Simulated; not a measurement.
# Pt2Cu at 2 levels of theory: results, times and hardware

The system is a crystal of composition Pt2Cu. A relaxation of cell and atoms at the r²SCAN level (6 atoms, 6×6×6 k mesh) took 71 s, on 1 thread of an Arm Neoverse V1. Every run below took under five minutes.

Starting cell: 6 atoms, space group Fd-3m, edges of 5.025 Å, angles of 60°, 14.96 Å³ per atom. Relaxation of cell and atoms, computed with an electronic-structure code. Settings: plane waves to 500 eV with PAW; a 6×6×6 k mesh; no spin polarisation. r²SCAN took 71 s on 1 thread of an Arm Neoverse V1. Result: relaxed volume 16.17 Å³/atom, no gap.

Starting cell: 6 atoms, space group Fd-3m, edges of 5.125 Å, angles of 60°, 15.87 Å³ per atom. Relaxation of cell and atoms, computed with an electronic-structure code. Settings: plane waves to 420 eV with PAW; an 8×8×8 k mesh; no spin polarisation. PBEsol took 51 s on 1 thread of an Arm Neoverse V1. Result: relaxed volume 15.91 Å³/atom, no gap.

The r²SCAN run was launched with `dft run input.yaml --threads 1 --pin off --max-ram 2560MiB --backend cpu --events-out ev --progress --plain --runs-dir out`.

Times are wall-clock times, each measured once on a host shared with other jobs, which makes it rough. The program was a development build of December 2026, and later builds may differ in speed. Results belong to these settings; their convergence is not shown here.
